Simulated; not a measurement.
# What PBEsol and HSE06 cost for Ga3AlAs4

The system is a periodic cell of composition Ga3AlAs4. A run at the HSE06 level (96 atoms, 1×1×1 k mesh) finished in 1.9 min, on one NVIDIA GB300 GPU and 8 threads of an Arm Neoverse V2.

Cell: 96 atoms, space group P1, edges of 11.964, 13.835 and 13.160 Å, angles of 90°, 22.69 Å³ per atom. Single point with forces, populations and analysis of states, computed with an electronic-structure code. Settings: plane waves to 420 eV with PAW; a 1×1×1 k mesh; no spin polarisation. HSE06 took 1.9 min on one NVIDIA GB300 GPU and 8 threads of an Arm Neoverse V2. Result: gap 1.67 eV, largest force 0.122 eV/Å.

Starting cell: 96 atoms, space group P1, edges of 11.978, 13.831 and 13.145 Å, angles of 90°, 22.69 Å³ per atom. Relaxation of the atoms and part of the cell, computed with an electronic-structure code. Further output: populations. Settings: plane waves to 420 eV with PAW; a 1×1×1 shifted k mesh; no spin polarisation; symmetry off. PBEsol took 12 s on one NVIDIA GB300 GPU and 8 threads of an Arm Neoverse V2. Result: relaxed volume 22.69 Å³/atom, gap 1.38 eV.

The HSE06 run was launched with `dft run in.yaml --threads 8 --pin off --max-ram 118750MiB --runs-dir r --events-out ev --progress --plain --backend cuda --devices 0,`.

Times are wall-clock times, each measured once on a host shared with other jobs, which makes it rough. Other jobs may have used the GPU too. The times of the program are those of a development build of December 2026. Gaps are read on the k mesh, which can miss the band edges. The results hold for the settings shown, and need not be converged.
